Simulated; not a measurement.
How long does PBE0 take for CH4Cl2Sn?

CH4Cl2Sn (SMILES Cl[CH](Cl)[SnH3]) has 8 atoms, and is taken here as neutral and with spin multiplicity 1. A geometry optimisation at the PBE0-D4/def2-SVPD level (138 basis functions) needed 59 s, on 1 thread of an Arm Neoverse V2. Every run below took under five minutes.

Neighbour distances at the start: Sn–C 2.21 Å, C–Cl 1.80 Å, Sn–H 1.72 Å, C–H 1.10 Å. Geometry optimisations, computed with an electronic-structure code. Settings: def2-SVPD (138 functions); core potential. Each one ran with 1 thread of an Arm Neoverse V2.

Method   Energy (hartree)  Dipole (D)  Wall time
HF       −1172.18718       2.36        34 s
PBE0-D4  −1174.52253       2.00        59 s

No cost ratio is given, because of possibly different numbers of steps.

The PBE0-D4 run was launched with:
    dft run input.yaml --threads 1 --pin off --max-ram 2560MiB --backend cpu --events-out ev --progress --plain --runs-dir out

Each time is the wall time of a single run on a host shared with other jobs, which makes it rough. The program was a development build of December 2026, and later builds may differ in speed. Unless noted, its times include a search for a lower state from other starts. The results hold for the settings shown, and need not be converged.
